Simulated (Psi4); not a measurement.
# How long does B3LYP take for C2H3P?

C2H3P has 6 atoms, and is taken here with a charge of +1 and with spin multiplicity 2. A run at the B3LYP/def2-SVPD level (88 basis functions) needed 74 s in Psi4, on 1 thread of an Intel Xeon Platinum 8259CL (Cascade Lake). Every run below took under five minutes.

Neighbour distances: C–P 1.55 Å, C–C 1.44 Å, C–H 1.09 Å. Single points, run with Psi4 1.11. Settings: def2-SVPD (88 functions); unrestricted.

| Method | Energy (hartree) | Wall time | Hardware | Notes |
| --- | --- | --- | --- | --- |
| PBE | −418.53938 | 27 s | 1 thread, AMD EPYC 9R45 (Zen 5) |  |
| r²SCAN | −418.72456 | 84 s | 1 thread, AMD EPYC 9R45 (Zen 5) |  |
| B3LYP | −418.82243 | 74 s | 1 thread, Intel Xeon Platinum 8259CL (Cascade Lake) |  |
| CAM-B3LYP | −418.75663 | 74 s | 1 thread, Intel Xeon Platinum 8259CL (Cascade Lake) |  |
| PBE0 | −418.57265 | 72 s | 1 thread, Intel Xeon Platinum 8259CL (Cascade Lake) | also forces |

No ratio to PBE is drawn for the higher levels, since the runs differ in hardware or settings.

The B3LYP run was launched with `psi4 c2h3p.in c2h3p.out -n 1`.

Each time is the wall time of a single run on a shared host, where other jobs can slow it. The results hold for the settings shown, and need not be converged.
